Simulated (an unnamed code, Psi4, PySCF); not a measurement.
# Timings for SiHBrF: PBE, CCSD(T) and more

SiHBrF has 4 atoms, and is taken here as neutral and with spin multiplicity 2. A run at the CCSD(T)/cc-pVDZ level (64 basis functions) finished in the unnamed code, on 1 thread of an Arm Neoverse V2.

Neighbour distances: Si–Br 2.21 Å, Si–F 1.60 Å. No bond of normal length joins SiBrF and H, which come within 2.24 Å. The geometry need not be a minimum. Single points, computed with PySCF 2.14.0. Settings: STO-6G (33 functions); unrestricted. Each run used 1 thread of an Intel Xeon 6975P-C (Granite Rapids).

| Method | Energy (hartree) | Correlation energy (hartree) | Dipole (D) | Wall time | Notes |
| --- | --- | --- | --- | --- | --- |
| PBE | −2948.63646 | – | 1.61 | 9.0 s |  |
| SVWN5 | −2943.62657 | – | 1.60 | 4.8 s |  |
| r²SCAN | −2949.38560 | – | 1.68 | 12 s |  |
| B3LYP | −2949.29945 | – | 1.66 | 9.0 s |  |
| M06-2X | −2949.23399 | – | 1.88 | 12 s |  |
| PBE0 | −2948.88314 | – | 1.72 | 9.0 s |  |
| B2PLYP | −2948.70758 | – | – | 8.1 s | 15 frozen orbitals |
| MP2 | −2947.04367 | −0.04918 | – | 1.3 s | 15 frozen orbitals |
| CISD | −2947.06231 | −0.06782 | – | 1.5 s | 15 frozen orbitals |
| CCSD(T) | −2947.07059 | −0.07610 | – | 1.6 s | 15 frozen orbitals |
| CCSDT | −2947.07154 | −0.07705 | – | 8.1 s | 15 frozen orbitals |

On like hardware and at like settings, PBE0 took about as long as PBE, B2PLYP about 0.90 times as long and CCSDT about 0.90 times as long. A ratio under one can come from fewer iterations or a quieter host. No ratio to PBE is drawn for MP2, CISD or CCSD(T), because of a very short run. ⟨S²⟩ of the unrestricted determinant reaches 0.96, against 0.75 for a pure spin state. CCSDT lies 0.95 millihartree below CCSD(T).

Another geometry was used too. Neighbour distances: Si–Br 2.21 Å, Si–F 1.60 Å, Si–H 1.49 Å. Single points, computed with the unnamed code. Each run used 1 thread of an Arm Neoverse V2.

| Method | Basis | Energy (hartree) | Correlation energy (hartree) | Dipole (D) | Notes |
| --- | --- | --- | --- | --- | --- |
| BLYP | def2-TZVP (122 functions) | −2964.22247 | – | 1.06 | unrestricted; also forces |
| HF | def2-SVP (69 functions) | −2960.94240 | – | 1.75 | unrestricted; also forces |
| PBE0 | def2-SVP (69 functions) | −2963.14127 | – | 1.29 | unrestricted; also forces |
| FIC-NEVPT4(SD)(5,5) | ANO-RCC-MB (33 functions) | −2994.05867 | – | – | restricted open-shell; density fitting |
| CCSD(T) | cc-pVDZ (64 functions) | −2961.80829 | −0.40910 | – | 20 frozen orbitals; restricted open-shell; also forces |

No ratio to BLYP/def2-TZVP is drawn for PBE0/def2-SVP, FIC-NEVPT4(SD)(5,5)/ANO-RCC-MB or CCSD(T)/cc-pVDZ, since the runs differ in settings.

The geometry is the same as just above. Single points, run with Psi4 1.11. Settings: unrestricted. Each run used 1 thread of an Intel Xeon Platinum 8488C (Sapphire Rapids).

| Method | Basis | Energy (hartree) | Correlation energy (hartree) | Dipole (D) | Notes |
| --- | --- | --- | --- | --- | --- |
| PBE | cc-pVDZ (64 functions) | −2963.47650 | – | 1.06 | also forces |
| ωB97 | def2-TZVPP (135 functions) | −2989.68640 | – | 1.22 | sfX2C |
| B2PLYP | 6-31G (51 functions) | −2963.01599 | – | – | 15 frozen orbitals; density fitting for correlation |
| MP3 | 6-311G (76 functions) | −2961.65500 | −0.35995 | – | 15 frozen orbitals; fitted SCF |

No ratio to PBE/cc-pVDZ is drawn for ωB97/def2-TZVPP, B2PLYP/6-31G or MP3/6-311G, since the runs differ in settings.

The CCSD(T)/cc-pVDZ run was launched with `dft run job.yaml --threads 1 --pin off --max-ram 2610MiB --events-out events.jsonl --progress --plain --runs-dir runs`.

Times are wall-clock times, each measured once on a shared host, where other jobs can slow it. The unnamed code was a development build of December 2026. Results belong to these settings; their convergence is not shown here.
